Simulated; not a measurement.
# What PBE and PBE0 cost for Hg5H18Te5

Hg5H18Te5 has 28 atoms, and is taken here as neutral and with spin multiplicity 3, which need not be its ground state. A run at the PBE0-D4/def2-TZVP level (573 basis functions) finished in 12 s, on one NVIDIA H100 GPU and 2 threads of an AMD EPYC 7R13 (Zen 3).

Neighbour distances: Hg–Te 2.75 Å, Hg–H 1.66 to 1.67 Å, Te–H 1.68 to 1.70 Å. No bond of normal length joins its 9 pieces, which come within 2.75 Å. Single points, computed with an electronic-structure code. Settings: def2-TZVP (573 functions); unrestricted; no search from other starts; density fitting; core potential. Each run used one NVIDIA H100 GPU and 2 threads of an AMD EPYC 7R13 (Zen 3).
- PBE-D4 (started from an earlier run): 8.0 s; energy −2118.27914 hartree
- PBE0-D4: 12 s; energy −2118.16556 hartree

No ratio is drawn from the two times, since the runs differ in settings.

The PBE0-D4 run was launched with `dft run in.yaml --threads 2 --pin off --events-out ev --progress --plain --max-ram 32768MiB --backend cuda --devices 0, --max-vram 18GiB`.

Each time is the wall time of a single run on a host shared with other jobs, which makes it rough. Other jobs may have used the GPU too. The program was a development build of December 2026, and later builds may differ in speed. The results hold for the settings shown, and need not be converged.
